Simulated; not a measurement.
C2H8AlB: results and run times by method

C2H8AlB has 12 atoms, and is taken here as neutral and with spin multiplicity 1. A run at the r²SCAN-D4/def2-SVP level (100 basis functions) took 2.7 s, on 1 thread of an Intel Xeon 6975P-C (Granite Rapids).

Neighbour distances include: Al–C 2.19 Å, Al–B 2.22 Å, C–C 1.34 Å, B–C 1.65 Å. Single points, computed with an electronic-structure code. Hardware for each run: 1 thread of an Intel Xeon 6975P-C (Granite Rapids).

Method     Basis                     Energy (hartree)  Wall time  Notes
r²SCAN-D4  def2-SVP (100 functions)  −348.00803        2.7 s      no search from other starts
HF         STO-3G (32 functions)     −342.78495        0.30 s

No ratio is drawn from the two times, since the runs differ in settings.

The r²SCAN-D4/def2-SVP run was launched with:
    dft run input.yaml --threads 1 --pin off --max-ram 2610MiB --events-out events.jsonl --progress --plain --runs-dir runs

Each time is the wall time of a single run on a shared host, where other jobs can slow it. The program was a development build of December 2026, and later builds may differ in speed. Unless noted, its times include a search for a lower state from other starts. Results belong to these settings; their convergence is not shown here.
